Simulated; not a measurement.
# Cd27Te26Se: results and run times by method

The system is a supercell of composition Cd27Te26Se with a charge of −1 per cell. A run at the HSE06 level (54 atoms, 1×1×1 shifted k mesh) finished in 3.0 min, on one NVIDIA H100 GPU and 2 threads of an AMD EPYC 7R13 (Zen 3), building on an earlier run.

Cell: 54 atoms, edges of 13.908 Å, angles of 60°, 35.23 Å³ per atom. Single points with forces, computed with an electronic-structure code. Settings: spin-polarised; total moment held. Each one ran with one NVIDIA H100 GPU and 2 threads of an AMD EPYC 7R13 (Zen 3).

| Method | Basis | k mesh | Gap (eV) | Largest force (eV/Å) | Net moment (μB) | Wall time | Notes |
| --- | --- | --- | --- | --- | --- | --- | --- |
| PBE | PAW (an earlier set), 420 eV | 2×2×2 shifted | none | 0.071 | 1.00 | 74 s | started from an earlier run; also populations, field gradients and analysis of states |
| r²SCAN | PAW (an earlier set), 500 eV | 2×2×2 shifted | none | 0.091 | 1.00 | 39 s |  |
| HSE06 | PAW (an earlier set), 420 eV | 1×1×1 shifted | – | 0.018 | – | 3.0 min | started from an earlier run; also populations, field gradients and analysis of states |

No ratio to PBE is drawn for r²SCAN or HSE06, since the runs differ in settings. At one k point in this cell, the results of HSE06 may be off.

Each time is the wall time of a single run on a shared host, where other jobs can slow it. Other jobs may have used the GPU too. The times of the program are those of a development build of December 2026. With spin, its times can include a search for a lower state. Results belong to these settings; their convergence is not shown here.
